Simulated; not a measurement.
# How long does r²SCAN take for BaLaBr5?

The system is a crystal of composition BaLaBr5. A run at the r²SCAN level (14 atoms, 4×6×2 k mesh) finished in 2.7 min, on 1 thread of an Intel Xeon Platinum 8259CL (Cascade Lake). Every run below took under five minutes.

Cell: 14 atoms, space group P2_1/m, edges of 8.209, 4.497 and 14.275 Å, angles of 90°, 93.3° and 90°, 37.57 Å³ per atom. Single points with forces, stress, populations and field gradients, computed with an electronic-structure code. Settings: a 4×6×2 k mesh; no spin polarisation. Each one ran with 1 thread of an Intel Xeon Platinum 8259CL (Cascade Lake).

| Method | Basis | Gap (eV) | Pressure (GPa) | Largest force (eV/Å) | Wall time |
| --- | --- | --- | --- | --- | --- |
| PBE | PAW, 420 eV | 2.77 | −0.2 | 0.105 | 72 s |
| r²SCAN | PAW, 500 eV | 3.28 | −0.6 | 0.096 | 2.7 min |

No cost ratio is given, since the runs differ in settings.

The r²SCAN run was launched with `dft run input.yaml --threads 1 --pin off --max-ram 2560MiB --backend cpu --events-out ev --progress --plain --runs-dir out`.

Each time is the wall time of a single run on a host shared with other jobs, which makes it rough. The times of the program are those of a development build of December 2026. Gaps are read on the k mesh, which can miss the band edges. Results belong to these settings; their convergence is not shown here.
